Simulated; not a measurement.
# What r²SCAN and PBE0 cost for CH6N2Na

CH6N2Na (SMILES C=[NH+][Na-][NH3+]) has 10 atoms, and is taken here with a charge of +1 and with spin multiplicity 3, which need not be its ground state. A run at the PBE0/def2-TZVPD level (200 basis functions) needed 19 s, on 2 threads of an Intel Xeon Platinum 8488C (Sapphire Rapids). Every run below took under a minute.

Neighbour distances: Na–N 2.35 to 2.37 Å, C–N 1.28 Å, N–H 1.02 to 1.03 Å, C–H 1.10 Å. Single point, run with an electronic-structure code. Settings: def2-TZVPD (200 functions); unrestricted. PBE0 took 19 s on 2 threads of an Intel Xeon Platinum 8488C (Sapphire Rapids). Result: energy −312.95105 hartree.

Another geometry was used too. Neighbour distances: Na–N 2.34 to 2.39 Å, C–N 1.26 Å, N–H 1.02 Å, C–H 1.08 to 1.09 Å. Single point, run with an electronic-structure code. Settings: def2-SVP (87 functions); unrestricted; no search from other starts. r²SCAN-D4 took 3.3 s on 2 threads of an Intel Xeon Platinum 8488C (Sapphire Rapids). Result: energy −312.88357 hartree.

The PBE0/def2-TZVPD run was launched with `dft run input.yaml --threads 2 --pin off --max-ram 4350MiB --events-out events.jsonl --progress --plain --runs-dir runs`.

Times are wall-clock times, each measured once on a shared host, where other jobs can slow it. The times of the program are those of a development build of December 2026. Unless noted, its times include a search for a lower state from other starts. The results hold for the settings shown, and need not be converged.
